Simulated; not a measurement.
# Timings for As4S4: PBE, PBE0 and more

As4S4 (SMILES S1[As]2S[As]3S[As]2S[As]13) has 8 atoms, and is taken here as neutral and with spin multiplicity 1. A geometry optimisation at the PBE0-D4/def2-TZVP level (340 basis functions) took 3.8 min, on 4 threads of an Intel Xeon Platinum 8175M (Skylake). Every run below took under five minutes.

Neighbour distances at the start: As–As 2.64 Å, As–S 2.26 Å. Geometry optimisations, run with an electronic-structure code.
- PBE-D4 (def2-SVP, 200 functions): 13 s on 4 threads of an AMD EPYC 9R14 (Zen 4); energy −10532.93360 hartree
- HF (def2-SVP, 200 functions): 32 s on 4 threads of an AMD EPYC 9R14 (Zen 4); energy −10525.46848 hartree
- PBE0-D4 (def2-TZVP, 340 functions): 3.8 min on 4 threads of an Intel Xeon Platinum 8175M (Skylake); energy −10534.95876 hartree

No ratio to PBE-D4/def2-SVP is drawn for PBE0-D4/def2-TZVP, since the runs differ in hardware and settings.

The PBE0-D4/def2-TZVP run was launched with `dft run input.yaml --threads 4 --pin off --max-ram 10240MiB --backend cpu --events-out ev --progress --plain --runs-dir out`.

Times are wall-clock times, each measured once on a host shared with other jobs, which makes it rough. The program was a development build of December 2026, and later builds may differ in speed. Unless noted, its times include a search for a lower state from other starts. The results hold for the settings shown, and need not be converged.
